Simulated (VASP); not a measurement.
# The cost of calculations on InGa3As4

The system is a periodic cell of composition InGa3As4. A run at the HSE06 level (64 atoms, 1×1×1 k mesh) finished in 27 min in VASP, on one NVIDIA H100 GPU and 1 MPI rank on an AMD EPYC 7R13 (Zen 3).

Cell: 64 atoms, space group P1, edges of 11.530 Å, angles of 90°, 23.95 Å³ per atom. Single points with forces and stress, computed with VASP 6.6.1. Settings: no spin polarisation.

| Method | Basis | k mesh | Gap (eV) | Pressure (GPa) | Largest force (eV/Å) | Wall time | Hardware | Notes |
| --- | --- | --- | --- | --- | --- | --- | --- | --- |
| PBEsol | PAW (As, Ga_d, In_d), 500 eV | 1×1×1 shifted | 1.12 | 0.1 | 0.021 | 13 min | 1 MPI rank, Intel Xeon 6975P-C (Granite Rapids) | symmetry off |
| HSE06 | PAW (As, Ga_d, In_d), 520 eV | 1×1×1 | 1.07 | 0.8 | 0.154 | 27 min | 1 × NVIDIA H100 + 1 MPI rank, AMD EPYC 7R13 (Zen 3) | PRECFOCK = Fast; also fields on a grid |

No ratio is drawn from the two times, since the runs differ in hardware and settings. The time of HSE06 includes a first step with PBE, which took 3.2 min. A busy host probably lengthened the run of PBEsol.

Each step of the HSE06 run was launched with `mpirun -np 1 vasp_gam > vasp.out`.

Times are wall-clock times, each measured once on a shared host, where other jobs can slow it. Other jobs may have used the GPU too. Gaps are read on the k mesh, which can miss the band edges. Results belong to these settings; their convergence is not shown here.
